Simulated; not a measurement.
Timings for Mg2Zn3: PBE, CCSD(T) and more

Mg2Zn3 has 5 atoms, and is taken here with a charge of −1 and with spin multiplicity 2. A run at the CCSD(T)/def2-SVPD level (144 basis functions) needed 1.9 min, on 4 threads of an Intel Xeon Platinum 8488C (Sapphire Rapids), building on an earlier run.

Neighbour distances: Zn–Zn 2.50 to 2.62 Å, Mg–Zn 2.64 to 2.91 Å, Mg–Mg 3.31 Å. Single points, computed with an electronic-structure code. Settings: unrestricted; no search from other starts; started from an earlier run. Each run used 4 threads of an Intel Xeon Platinum 8488C (Sapphire Rapids).

Method    Basis                       Energy (hartree)  Correlation energy (hartree)  Wall time  Notes
BLYP      def2-TZVPD (223 functions)  −5738.66890       –                             14 s
PBE       def2-TZVPD (223 functions)  −5737.36380       –                             8.0 s      also forces
r²SCAN    def2-TZVPD (223 functions)  −5738.29562       –                             30 s
HF        def2-TZVPD (223 functions)  −5732.59767       –                             13 s
PBE0      def2-TZVPD (223 functions)  −5737.43335       –                             13 s
PBE-QIDH  def2-TZVPD (223 functions)  −5736.51080       –                             31 s       29 frozen orbitals
MP2       def2-TZVPD (223 functions)  −5734.26450       −1.66683                      14 s       29 frozen orbitals
CCSD(T)   def2-SVPD (144 functions)   −5732.74511       −1.01454                      1.9 min    29 frozen orbitals

No ratio to PBE/def2-TZVPD is drawn for the higher levels, since the runs differ in settings. The highest filled level lies above zero in at least one run, where the extra charge is then held only by the finite basis. ⟨S²⟩ of the unrestricted determinant reaches 1.87, against 0.75 for a pure spin state. The T1 diagnostic reaches 0.051, so coupled cluster is less dependable here than usual.

The CCSD(T)/def2-SVPD run was launched with:
    dft run in.yaml --threads 4 --pin off --events-out ev --progress --plain --max-ram 4787MiB

Each time is the wall time of a single run on a host shared with other jobs, which makes it rough. The program was a development build of December 2026, and later builds may differ in speed. The results hold for the settings shown, and need not be converged.
